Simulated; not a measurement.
# How long does CCSD(T) take for VHF3?

VHF3 has 5 atoms, and is taken here as neutral and with spin multiplicity 2. A run at the CCSD(T)/def2-TZVP level (144 basis functions) took 1.7 min, on 4 threads of an Arm Neoverse V2, building on an earlier run.

Neighbour distances: V–F 1.71 to 1.73 Å, V–H 1.60 Å. Single points, run with an electronic-structure code. Settings: def2-TZVP (144 functions); unrestricted; no search from other starts; started from an earlier run. Each run used 4 threads of an Arm Neoverse V2.

| Method | Energy (hartree) | Correlation energy (hartree) | Wall time | Notes |
| --- | --- | --- | --- | --- |
| LDA | −1240.38757 | – | 0.85 s |  |
| PBE-D4 | −1243.92795 | – | 1.6 s |  |
| B97M-V | −1244.07386 | – | 6.0 s |  |
| r²SCAN-D4 | −1244.27630 | – | 3.6 s |  |
| HF | −1242.00410 | – | 2.4 s |  |
| HSE06-D4 | −1243.88760 | – | 4.8 s |  |
| PBE0-D4 | −1243.90763 | – | 4.2 s |  |
| B2PLYP | −1244.06213 | – | 4.0 s | 8 frozen orbitals |
| RPA@PBE | −1243.68115 | −1.81058 | 2.6 s | 8 frozen orbitals |
| CCSD(T) | −1243.23059 | −1.22648 | 1.7 min | 8 frozen orbitals |

No ratio to PBE-D4 is drawn for the higher levels, because of different settings or a start from an earlier run. ⟨S²⟩ of the unrestricted determinant reaches 1.00, against 0.75 for a pure spin state.

The CCSD(T) run was launched with `dft run in.yaml --threads 4 --pin off --events-out ev --progress --plain --max-ram 3916MiB`.

Times are wall-clock times, each measured once on a shared host, where other jobs can slow it. The program was a development build of December 2026, and later builds may differ in speed. Results belong to these settings; their convergence is not shown here.
